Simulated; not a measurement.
# C4H4GeN2O at 3 levels of theory: results, times and hardware

C4H4GeN2O (SMILES N#Cc1ocn[c]1[GeH3]) has 12 atoms, and is taken here as neutral and with spin multiplicity 1. A run at the CCSD(T)/def2-SVP level (150 basis functions) took 2.3 min, on 2 threads of an Intel Xeon at 2.5 GHz (Skylake/Cascade Lake). Every run below took under five minutes.

Neighbour distances include: Ge–C 1.96 Å, C–O 1.36 to 1.38 Å, C–N 1.18 to 1.39 Å, C–C 1.39 to 1.42 Å. Single points, computed with an electronic-structure code. Hardware for each run: 2 threads of an Intel Xeon at 2.5 GHz (Skylake/Cascade Lake).

| Method | Basis | Energy (hartree) | Correlation energy (hartree) | Wall time | Notes |
| --- | --- | --- | --- | --- | --- |
| MP2 | def2-TZVPP (321 functions) | −2414.49357 | −1.49035 | 52 s | 16 frozen orbitals |
| CCSD(T) | def2-SVP (150 functions) | −2413.66444 | −1.31487 | 2.3 min | 16 frozen orbitals |

No ratio is drawn from the two times, since the runs differ in settings.

Another geometry was used too. Neighbour distances include: Ge–C 1.93 Å, C–O 1.33 to 1.36 Å, C–N 1.15 to 1.36 Å, C–C 1.38 to 1.40 Å. Single point, computed with an electronic-structure code. Settings: def2-SVP (150 functions); no search from other starts. r²SCAN-D4 took 6.6 s on 2 threads of an Intel Xeon at 2.5 GHz (Skylake/Cascade Lake). Result: energy −2415.80560 hartree, HOMO–LUMO gap 4.43 eV.

The CCSD(T)/def2-SVP run was launched with `dft run input.yaml --threads 2 --pin off --max-ram 5220MiB --events-out events.jsonl --progress --plain --runs-dir runs`.

Each time is the wall time of a single run on a host shared with other jobs, which makes it rough. The program was a development build of December 2026, and later builds may differ in speed. Unless noted, its times include a search for a lower state from other starts. The results hold for the settings shown, and need not be converged.
